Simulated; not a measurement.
# Timings for CH3Ga: PBE, CCSD(T) and more

CH3Ga has 5 atoms, and is taken here as neutral and with spin multiplicity 1. A run at the CCSD(T)/cc-pVTZ level (115 basis functions) finished in 13 s, on 1 thread of an AMD EPYC 7R13 (Zen 3). Every run below took under a minute.

Neighbour distances: Ga–C 2.04 Å, C–H 1.10 Å. Single points, run with an electronic-structure code.

| Method | Basis | Energy (hartree) | Correlation energy (hartree) | HOMO–LUMO gap (eV) | Dipole (D) | Wall time | Hardware | Notes |
| --- | --- | --- | --- | --- | --- | --- | --- | --- |
| PBE | cc-pVDZ (56 functions) | −1964.35744 | – | 2.59 | – | 0.75 s | 1 thread, AMD EPYC 7R13 (Zen 3) |  |
| r²SCAN | cc-pVDZ (56 functions) | −1964.66522 | – | – | 0.69 | 1.8 s | 1 thread, AMD EPYC 7R13 (Zen 3) | also forces |
| HF | cc-pVDZ (56 functions) | −1962.81284 | – | – | – | 1.6 s | 1 thread, AMD EPYC 7R13 (Zen 3) | unrestricted |
| B3LYP | cc-pVDZ (56 functions) | −1964.76640 | – | – | – | 1.2 s | 1 thread, AMD EPYC 7R13 (Zen 3) |  |
| PBE0 | cc-pVDZ (56 functions) | −1964.40522 | – | 4.32 | 0.65 | 1.5 s | 1 thread, AMD EPYC 7R13 (Zen 3) | also forces |
| r²SCAN0 | cc-pVDZ (56 functions) | −1964.63800 | – | – | – | 1.9 s | 1 thread, AMD EPYC 7R13 (Zen 3) |  |
| B2PLYP | cc-pVDZ (56 functions) | −1964.24405 | – | – | – | 1.6 s | 1 thread, AMD EPYC 7R13 (Zen 3) | 15 frozen orbitals |
| RPA@PBE | cc-pVDZ (56 functions) | −1963.14514 | −0.35637 | – | – | 1.4 s | 1 thread, AMD EPYC 7R13 (Zen 3) | 15 frozen orbitals |
| CCSD(T) | cc-pVDZ (56 functions) | −1963.04539 | −0.23255 | – | – | 2.0 s | 1 thread, AMD EPYC 7R13 (Zen 3) | 15 frozen orbitals; also forces |
| CCSD(T) | cc-pVTZ (115 functions) | −1963.17044 | −0.27336 | – | – | 13 s | 1 thread, AMD EPYC 7R13 (Zen 3) | 15 frozen orbitals; also forces |
| BCCD(T) | cc-pVDZ (56 functions) | −1963.04542 | −0.23258 | – | – | 1.0 s | 1 thread, AMD EPYC 7R13 (Zen 3) | 15 frozen orbitals |
| CCSDT(Q) | cc-pVDZ (56 functions) | −1963.04636 | −0.23352 | – | – | 7.0 s | 1 thread, AMD EPYC 7R13 (Zen 3) | 15 frozen orbitals |
| CCSDTQ | cc-pVDZ (56 functions) | −1963.04635 | −0.23351 | – | – | 13 s | 1 × NVIDIA H100 + 2 threads, AMD EPYC 7R13 (Zen 3) | 15 frozen orbitals |

On like hardware and at like settings, RPA@PBE/cc-pVDZ took about 1.2 times as long as B3LYP/cc-pVDZ, BCCD(T)/cc-pVDZ about 0.87 times and CCSDT(Q)/cc-pVDZ about 5.9 times. A ratio under one can come from fewer iterations or a quieter host. No ratio to B3LYP/cc-pVDZ is drawn for CCSD(T)/cc-pVDZ, CCSD(T)/cc-pVTZ or CCSDTQ/cc-pVDZ, since the runs differ in hardware or settings. CCSDTQ/cc-pVDZ lies 0.96 millihartree below CCSD(T)/cc-pVDZ.

Another geometry was used too. Neighbour distances: Ga–C 2.03 Å, C–H 1.10 Å. Single points, run with an electronic-structure code. Each one ran with 2 threads of an Arm Neoverse V1.

| Method | Basis | Energy (hartree) | Correlation energy (hartree) | Wall time | Notes |
| --- | --- | --- | --- | --- | --- |
| PBE-D4 | def2-TZVPP (121 functions) | −1964.41163 | – | 1.0 s |  |
| MP2 | def2-QZVPP (236 functions) | −1963.54645 | −0.64420 | 6.5 s | 10 frozen orbitals |

No ratio is drawn from the two times, since the runs differ in settings.

The CCSD(T)/cc-pVTZ run was launched with `dft run in.yaml --threads 1 --pin off --events-out ev --progress --plain --max-ram 2816MiB --backend cpu`.

Times are wall-clock times, each measured once on a host shared with other jobs, which makes it rough. Other jobs may have used the GPU too. The times of the program are those of a development build of December 2026. Unless noted, its times include a search for a lower state from other starts. The results hold for the settings shown, and need not be converged.
